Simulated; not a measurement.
# The cost of calculations on Hf31CuO63

The system is a supercell of composition Hf31CuO63. A run at the HSE06 level (95 atoms, 1×1×1 k mesh) needed 98 s, on one NVIDIA H100 GPU and 4 threads of an AMD EPYC 7R13 (Zen 3), building on an earlier run. Every run below took under five minutes.

Cell: 95 atoms, edges of 10.323, 10.425 and 10.705 Å, angles of 90°, 99.7° and 90°, 11.96 Å³ per atom. Single points with forces, run with an electronic-structure code. Settings: a 1×1×1 k mesh; spin-polarised; total moment held. Each one ran with one NVIDIA H100 GPU and 4 threads of an AMD EPYC 7R13 (Zen 3).

| Method | Basis | Gap (eV) | Largest force (eV/Å) | Net moment (μB) | Wall time | Notes |
| --- | --- | --- | --- | --- | --- | --- |
| PBE | PAW (an earlier set), 420 eV | 1.07 | 0.035 | 1.00 | 3.6 s | started from an earlier run |
| r²SCAN | PAW (an earlier set), 500 eV | 1.63 | 0.188 | 1.00 | 8.8 s |  |
| HSE06 | PAW (an earlier set), 420 eV | 3.95 | 0.286 | 1.00 | 98 s | started from an earlier run; also populations, field gradients and analysis of states |

No ratio to PBE is drawn for r²SCAN or HSE06, since the runs differ in settings. From PBE to HSE06 the gap goes from 1.07 to 3.95 eV.

Times are wall-clock times, each measured once on a shared host, where other jobs can slow it. Other jobs may have used the GPU too. The program was a development build of December 2026, and later builds may differ in speed. With spin, its times can include a search for a lower state. Gaps lie between the cell's highest filled and lowest empty level on the k mesh. The results hold for the settings shown, and need not be converged.
